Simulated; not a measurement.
# What r²SCAN and CCSD(T) cost for C6H7N

C6H7N (SMILES C=CC1CC1C#N) has 14 atoms, and is taken here as neutral and with spin multiplicity 1. A run at the CCSD(T)/def2-SVP level (133 basis functions) took 55 s, on 2 threads of an Intel Xeon at 2.5 GHz (Skylake/Cascade Lake). Every run below took under a minute.

Neighbour distances: C–N 1.16 Å, C–C 1.34 to 1.54 Å, C–H 1.09 to 1.10 Å. Single points, run with an electronic-structure code. Each run used 2 threads of an Intel Xeon at 2.5 GHz (Skylake/Cascade Lake).

| Method | Basis | Energy (hartree) | Correlation energy (hartree) | Wall time | Notes |
| --- | --- | --- | --- | --- | --- |
| MP2 | def2-TZVPP (315 functions) | −286.92721 | −1.15359 | 35 s | 7 frozen orbitals |
| CCSD(T) | def2-SVP (133 functions) | −286.50006 | −1.04338 | 55 s | 7 frozen orbitals |

No cost ratio is given, since the runs differ in settings.

Another geometry was used too. Neighbour distances: C–N 1.15 Å, C–C 1.32 to 1.52 Å, C–H 1.08 Å. Single point, computed with an electronic-structure code. Settings: def2-SVP (133 functions); no search from other starts. r²SCAN-D4 took 5.1 s on 2 threads of an Intel Xeon at 2.5 GHz (Skylake/Cascade Lake). Result: energy −287.14509 hartree, HOMO–LUMO gap 5.60 eV.

The CCSD(T)/def2-SVP run was launched with `dft run input.yaml --threads 2 --pin off --max-ram 5220MiB --events-out events.jsonl --progress --plain --runs-dir runs`.

Each time is the wall time of a single run on a host shared with other jobs, which makes it rough. The program was a development build of December 2026, and later builds may differ in speed. Unless noted, its times include a search for a lower state from other starts. Results belong to these settings; their convergence is not shown here.
